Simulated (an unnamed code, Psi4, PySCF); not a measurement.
# Timings for GaH3Cl: PBE, CCSD(T) and more

GaH3Cl has 5 atoms, and is taken here with a charge of −1 and with spin multiplicity 1. A run at the CCSD(T)/def2-TZVPPD level (156 basis functions) took 11 s in the unnamed code, on 4 threads of an Intel Xeon at 2.7 GHz, building on an earlier run.

Neighbour distances: Ga–Cl 2.34 Å, Ga–H 1.61 Å. Single points, computed with the unnamed code. Settings: no search from other starts; started from an earlier run. Hardware for each run: 4 threads of an Intel Xeon at 2.7 GHz.

| Method | Basis | Energy (hartree) | Correlation energy (hartree) | HOMO–LUMO gap (eV) | Wall time | Notes |
| --- | --- | --- | --- | --- | --- | --- |
| PBE-D4 | def2-TZVPD (127 functions) | −2386.48099 | – | 4.90 | 0.90 s | also forces |
| revPBE-D4 | def2-TZVPD (127 functions) | −2386.75140 | – | 4.79 | 0.86 s |  |
| r²SCAN-D4 | def2-TZVPD (127 functions) | −2386.92767 | – | 5.84 | 1.2 s |  |
| HF | def2-TZVPD (127 functions) | −2384.58916 | – | 10.57 | 0.70 s |  |
| B3LYP-D4 | def2-TZVPD (127 functions) | −2387.04991 | – | 6.15 | 1.2 s |  |
| r²SCANh-D4 | def2-TZVPD (127 functions) | −2386.91587 | – | 6.37 | 1.5 s |  |
| ωB97M-V | def2-TZVPD (127 functions) | −2386.82882 | – | 9.11 | 2.5 s |  |
| B2PLYP | def2-TZVPD (127 functions) | −2386.46598 | – | – | 1.6 s | 14 frozen orbitals |
| MP2 | def2-TZVPD (127 functions) | −2385.03514 | −0.44595 | – | 1.4 s | 14 frozen orbitals |
| RPA@PBE | def2-TZVPD (127 functions) | −2385.28797 | −0.74351 | – | 1.5 s | 14 frozen orbitals |
| CCSD(T) | def2-TZVPPD (156 functions) | −2385.09450 | −0.50496 | – | 11 s | 14 frozen orbitals |

No ratio to PBE-D4/def2-TZVPD is drawn for the higher levels, since the runs differ in settings.

Another geometry was used too. Neighbour distances: Ga–Cl 2.09 Å, Ga–H 1.57 Å. Single points, run with PySCF 2.14.0. Settings: STO-6G (30 functions). Hardware for each run: 1 thread of an Arm Neoverse V1.

| Method | Energy (hartree) | Correlation energy (hartree) | HOMO–LUMO gap (eV) | Notes |
| --- | --- | --- | --- | --- |
| PBE | −2373.93822 | – | 3.07 |  |
| r²SCAN | −2374.57070 | – | 3.68 |  |
| PBE0 | −2374.12142 | – | 6.99 |  |
| B2PLYP | −2373.92694 | – | – | 14 frozen orbitals |
| MP2 | −2372.43753 | −0.05363 | – | 14 frozen orbitals |
| CISD | −2372.45675 | −0.07285 | – | 14 frozen orbitals |
| CCSD(T) | −2372.46604 | −0.08214 | – | 14 frozen orbitals |
| CCSDT | −2372.46616 | −0.08225 | – | 14 frozen orbitals |

The highest filled level lies above zero in at least one run, where the extra charge is then held only by the finite basis. CCSDT lies 0.12 millihartree below CCSD(T).

The geometry is the same as just above. Single points, computed with Psi4 1.11.

| Method | Basis | Energy (hartree) | Correlation energy (hartree) | HOMO–LUMO gap (eV) | Notes |
| --- | --- | --- | --- | --- | --- |
| PBE | 6-311G** (88 functions) | −2386.42308 | – | 5.38 | also forces |
| B3LYP | 6-31G* (60 functions) | −2386.70818 | – | 7.06 | Cartesian functions; also forces |
| PTPSS-D3(BJ)+ATM | jun-cc-pVTZ (137 functions) | −2386.28382 | – | – | 14 frozen orbitals; density fitting; density fitting for correlation |
| MP2 | aug-cc-pVQZ (315 functions) | −2385.13241 | −0.50526 | – | 14 frozen orbitals; density fitting; density fitting for correlation |
| CCSD | 6-31G (46 functions) | −2384.44220 | −0.25880 | – | 14 frozen orbitals |

No ratio to PBE/6-311G** is drawn for the higher levels, since the runs differ in hardware or settings.

The CCSD(T)/def2-TZVPPD run was launched with `dft run in.yaml --threads 4 --pin off --events-out ev --progress --plain --max-ram 3916MiB`.

Times are wall-clock times, each measured once on a shared host, where other jobs can slow it. The times of the unnamed code are those of a development build of December 2026. Results belong to these settings; their convergence is not shown here.
